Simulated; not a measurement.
# Si2NH6OCl at 2 levels of theory: results, times and hardware

Si2NH6OCl (SMILES [H]N=[SiH]O.[SiH3]Cl) has 11 atoms, and is taken here as neutral and with spin multiplicity 1. A run at the r²SCAN-D4/def2-SVP level (112 basis functions) finished in 1.3 s, on 2 threads of an Intel Xeon 6975P-C (Granite Rapids).

Neighbour distances include: Si–Cl 2.03 Å, Si–O 1.61 Å, Si–N 1.62 Å, Si–H 1.45 to 1.47 Å. No bond of normal length joins SiH3Cl and SiNH3O, which come within 2.28 Å. Single points, computed with an electronic-structure code. Hardware for each run: 2 threads of an Intel Xeon 6975P-C (Granite Rapids).

| Method | Basis | Energy (hartree) | HOMO–LUMO gap (eV) | Wall time | Notes |
| --- | --- | --- | --- | --- | --- |
| r²SCAN-D4 | def2-SVP (112 functions) | −1172.23438 | 5.16 | 1.3 s | no search from other starts |
| HF | STO-3G (43 functions) | −1156.81603 | – | 0.16 s |  |

No ratio is drawn from the two times, since the runs differ in settings.

The r²SCAN-D4/def2-SVP run was launched with `dft run input.yaml --threads 2 --pin off --max-ram 4350MiB --events-out events.jsonl --progress --plain --runs-dir runs`.

Times are wall-clock times, each measured once on a shared host, where other jobs can slow it. The program was a development build of December 2026, and later builds may differ in speed. Unless noted, its times include a search for a lower state from other starts. The results hold for the settings shown, and need not be converged.
